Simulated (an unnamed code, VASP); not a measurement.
# The cost of calculations on La2AsN

The system is a crystal of composition La2AsN. A run at the HSE06 level (4 atoms, 4×4×4 k mesh) needed 34 s in the unnamed code, on 4 threads of an Arm Neoverse V1.

Cell: 4 atoms, space group R-3m, edges of 7.128 Å, angles of 32.8°, 23.67 Å³ per atom. Single points with forces and stress, computed with the unnamed code. Settings: no spin polarisation.
- PBE (plane waves to 420 eV with PAW; 8×8×8 mesh; also bands on a path): 5.3 s on 2 threads of an Arm Neoverse V2; no gap, pressure 0.0 GPa, largest force 0.069 eV/Å
- r²SCAN (plane waves to 500 eV with PAW; 6×6×6 mesh): 7.4 s on 2 threads of an Arm Neoverse V2; no gap, pressure 0.0 GPa, largest force 0.003 eV/Å
- HSE06 (plane waves to 420 eV with PAW; 4×4×4 mesh): 34 s on 4 threads of an Arm Neoverse V1; no gap, pressure −0.8 GPa, largest force 0.023 eV/Å

No ratio to PBE is drawn for r²SCAN or HSE06, since the runs differ in hardware or settings.

Starting cell: 4 atoms, space group R-3m, edges of 7.146 Å, angles of 32.7°, 23.68 Å³ per atom. Relaxation of cell and atoms, run with VASP 6.6.1. Settings: plane waves to 600 eV with PAW (As, La, N); a 6×6×6 k mesh; no spin polarisation; r²SCAN. Result: relaxed volume 23.62 Å³/atom, no gap.

The HSE06 run was launched with `dft run input.yaml --threads 4 --pin off --max-ram 3686MiB --backend cpu --events-out ev --progress --plain --runs-dir out`.

Times are wall-clock times, each measured once on a host shared with other jobs, which makes it rough. The unnamed code was a development build of December 2026, and later builds may differ in speed. The 4×4×4 mesh is coarse, and a denser one would cost more. The results hold for the settings shown, and need not be converged.
